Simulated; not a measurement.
# The cost of calculations on CHClSiZn

CHClSiZn (SMILES [Cl][Zn-]1[C+]=[SiH]1) has 5 atoms, and is taken here as neutral and with spin multiplicity 1. A run at the r²SCAN-D4/def2-SVP level (86 basis functions) took 2.6 s, on 2 threads of an AMD EPYC 7R43 (Zen 3).

Neighbour distances include: Zn–Cl 2.21 Å, Zn–Si 2.69 Å, Zn–C 2.03 Å, Si–C 1.72 Å. Single points, computed with an electronic-structure code. Each one ran with 2 threads of an AMD EPYC 7R43 (Zen 3).
- r²SCAN-D4 (def2-SVP, 86 functions; no search from other starts): 2.6 s; energy −2567.06060 hartree, HOMO–LUMO gap 2.58 eV
- HF (STO-3G, 42 functions): 1.7 s; energy −2535.29169 hartree

No cost ratio is given, since the runs differ in settings.

The r²SCAN-D4/def2-SVP run was launched with `dft run input.yaml --threads 2 --pin off --max-ram 4350MiB --events-out events.jsonl --progress --plain --runs-dir runs`.

Each time is the wall time of a single run on a host shared with other jobs, which makes it rough. The program was a development build of December 2026, and later builds may differ in speed. Unless noted, its times include a search for a lower state from other starts. Results belong to these settings; their convergence is not shown here.
